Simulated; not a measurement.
# What PBE and CCSD(T) cost for SiSbH4F

SiSbH4F has 7 atoms, and is taken here with a charge of +1 and with spin multiplicity 2. A run at the CCSD(T)/def2-TZVPP level (179 basis functions) needed 2.9 min, on 4 threads of an Arm Neoverse V2. Every run below took under five minutes.

Neighbour distances: Si–Sb 2.59 Å, Sb–F 1.93 Å, Sb–H 1.72 Å, Si–H 1.48 to 1.49 Å. Single points, run with an electronic-structure code. Settings: unrestricted; core potential. Each one ran with 4 threads of an Arm Neoverse V2.

| Method | Basis | Energy (hartree) | Correlation energy (hartree) | Wall time | Notes |
| --- | --- | --- | --- | --- | --- |
| PBE-D4 | def2-TZVPP (179 functions) | −631.47310 | – | 2.8 s |  |
| r²SCAN-D4 | def2-TZVPP (179 functions) | −631.74549 | – | 5.5 s |  |
| B3LYP-D4 | def2-TZVPP (179 functions) | −631.83382 | – | 3.0 s |  |
| PBE0-D4 | def2-TZVPP (179 functions) | −631.50586 | – | 3.1 s |  |
| ωB97M-V | def2-TZVPP (179 functions) | −631.61788 | – | 11 s |  |
| B2PLYP | def2-TZVPP (179 functions) | −631.32987 | – | 6.5 s | 10 frozen orbitals |
| MP2 | def2-QZVPP (329 functions) | −630.69879 | −0.96937 | 17 s | 10 frozen orbitals |
| CCSD(T) | def2-TZVPP (179 functions) | −630.45552 | −0.74416 | 2.9 min | 10 frozen orbitals |

No ratio to PBE-D4/def2-TZVPP is drawn for the higher levels, because of different settings or searches for a lower state.

The CCSD(T)/def2-TZVPP run was launched with `dft run in.yaml --threads 4 --pin off --events-out ev --progress --plain --max-ram 10444MiB`.

Each time is the wall time of a single run on a host shared with other jobs, which makes it rough. The program was a development build of December 2026, and later builds may differ in speed. Unless noted, its times include a search for a lower state from other starts. Results belong to these settings; their convergence is not shown here.
